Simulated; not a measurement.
# Timings for SiNHO: r²SCAN, CCSD(T) and more

SiNHO (SMILES N=[Si][O-]) has 4 atoms, and is taken here with a charge of −1 and with spin multiplicity 2. A run at the CCSD(T)/def2-SVPD level (75 basis functions) needed 18 s, on 1 thread of an Intel Xeon at 2.5 GHz (Skylake/Cascade Lake). Every run below took under a minute.

Neighbour distances: Si–O 1.58 Å, Si–N 1.65 Å, N–H 1.02 Å. Single points, run with an electronic-structure code. Settings: unrestricted. Each one ran with 1 thread of an Intel Xeon at 2.5 GHz (Skylake/Cascade Lake).

| Method | Basis | Energy (hartree) | Correlation energy (hartree) | Wall time | Notes |
| --- | --- | --- | --- | --- | --- |
| PBE0 | def2-TZVPD (129 functions) | −419.90338 | – | 8.1 s | also forces |
| MP2 | def2-TZVPPD (142 functions) | −419.46754 | −0.56931 | 7.2 s | 7 frozen orbitals |
| CCSD(T) | def2-SVPD (75 functions) | −419.14057 | −0.50418 | 18 s | 7 frozen orbitals |

No ratio to PBE0/def2-TZVPD is drawn for MP2/def2-TZVPPD or CCSD(T)/def2-SVPD, since the runs differ in settings.

Another geometry was used too. Neighbour distances: Si–O 1.55 Å, Si–N 1.66 Å, N–H 1.03 Å. Single point, computed with an electronic-structure code. Settings: def2-SVPD (75 functions); unrestricted; no search from other starts. r²SCAN-D4 took 3.9 s on 1 thread of an Intel Xeon at 2.5 GHz (Skylake/Cascade Lake). Result: energy −419.82541 hartree.

The CCSD(T)/def2-SVPD run was launched with `dft run input.yaml --threads 1 --pin off --max-ram 2610MiB --events-out events.jsonl --progress --plain --runs-dir runs`.

Times are wall-clock times, each measured once on a shared host, where other jobs can slow it. The times of the program are those of a development build of December 2026. Unless noted, its times include a search for a lower state from other starts. Results belong to these settings; their convergence is not shown here.
